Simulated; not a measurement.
# How long does r²SCAN take for SnGeNH6Cl?

SnGeNH6Cl (SMILES [NH3+][GeH-][SnH2][Cl]) has 10 atoms, and is taken here as neutral and with spin multiplicity 1. A run at the r²SCAN-D4/def2-SVP level (120 basis functions) finished in 1.7 s, on 2 threads of an Intel Xeon 6975P-C (Granite Rapids). Every run below took under ten seconds.

Neighbour distances include: Sn–Ge 2.78 Å, Sn–Cl 2.45 Å, Ge–N 2.12 Å, Sn–H 1.77 to 1.78 Å. Single points, run with an electronic-structure code. Each run used 2 threads of an Intel Xeon 6975P-C (Granite Rapids).
- r²SCAN-D4 (def2-SVP, 120 functions; no search from other starts; core potential): 1.7 s; energy −2809.46805 hartree, HOMO–LUMO gap 3.77 eV
- HF (STO-3G, 65 functions): 0.65 s; energy −8526.90947 hartree

No ratio is drawn from the two times, since the runs differ in settings.

The r²SCAN-D4/def2-SVP run was launched with `dft run input.yaml --threads 2 --pin off --max-ram 4350MiB --events-out events.jsonl --progress --plain --runs-dir runs`.

Times are wall-clock times, each measured once on a shared host, where other jobs can slow it. The program was a development build of December 2026, and later builds may differ in speed. Unless noted, its times include a search for a lower state from other starts. The results hold for the settings shown, and need not be converged.
